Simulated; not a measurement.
# How long does r²SCAN take for KH4O2F?

The system is a crystal of composition KH4O2F. A run at the r²SCAN level (16 atoms, 6×5×3 k mesh) took 19 s, on 1 thread of an AMD EPYC 9R45 (Zen 5). Every run below took under a minute.

Cell: 16 atoms, space group Pmc2_1, edges of 4.127, 5.194 and 8.856 Å, angles of 90°, 11.86 Å³ per atom. Single points with forces, stress, populations and field gradients, computed with an electronic-structure code. Settings: a 6×5×3 k mesh; no spin polarisation. Hardware for each run: 1 thread of an AMD EPYC 9R45 (Zen 5).
- PBE (plane waves to 420 eV with PAW): 9.4 s; gap 5.21 eV, pressure 0.2 GPa, largest force 0.106 eV/Å
- r²SCAN (plane waves to 500 eV with PAW; also fields on a grid): 19 s; gap 5.82 eV, pressure −1.9 GPa, largest force 0.529 eV/Å

No ratio is drawn from the two times, since the runs differ in settings.

The r²SCAN run was launched with `dft run input.yaml --threads 1 --pin off --max-ram 2560MiB --backend cpu --events-out ev --progress --plain --runs-dir out`.

Each time is the wall time of a single run on a shared host, where other jobs can slow it. The program was a development build of December 2026, and later builds may differ in speed. Gaps are read on the k mesh, which can miss the band edges. The results hold for the settings shown, and need not be converged.
